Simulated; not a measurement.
Timings for WHO3F: LC-ωPBE and B97

WHO3F (SMILES [O]=[W](=[O])([OH])[F]) has 6 atoms, and is taken here as neutral and with spin multiplicity 3, which need not be its ground state. A run at the B97/x2c-TZVPPall level (235 basis functions) needed 68 s, on 4 threads of an Arm Neoverse V2.

Neighbour distances: W–F 1.86 Å, W–O 1.70 to 1.87 Å, O–H 0.96 Å. Single points, run with an electronic-structure code. Settings: unrestricted. Hardware for each run: 4 threads of an Arm Neoverse V2.

Method   Basis                         Energy (hartree)  Wall time  Notes
B97      x2c-TZVPPall (235 functions)  −16472.19464      68 s
LC-ωPBE  def2-TZVP (170 functions)     −393.21220        10 s       core potential

No cost ratio is given, since the runs differ in settings.

The B97/x2c-TZVPPall run was launched with:
    dft run in.yaml --threads 4 --pin off --events-out ev --progress --plain --max-ram 10444MiB

Each time is the wall time of a single run on a shared host, where other jobs can slow it. The times of the program are those of a development build of December 2026. Unless noted, its times include a search for a lower state from other starts. The results hold for the settings shown, and need not be converged.
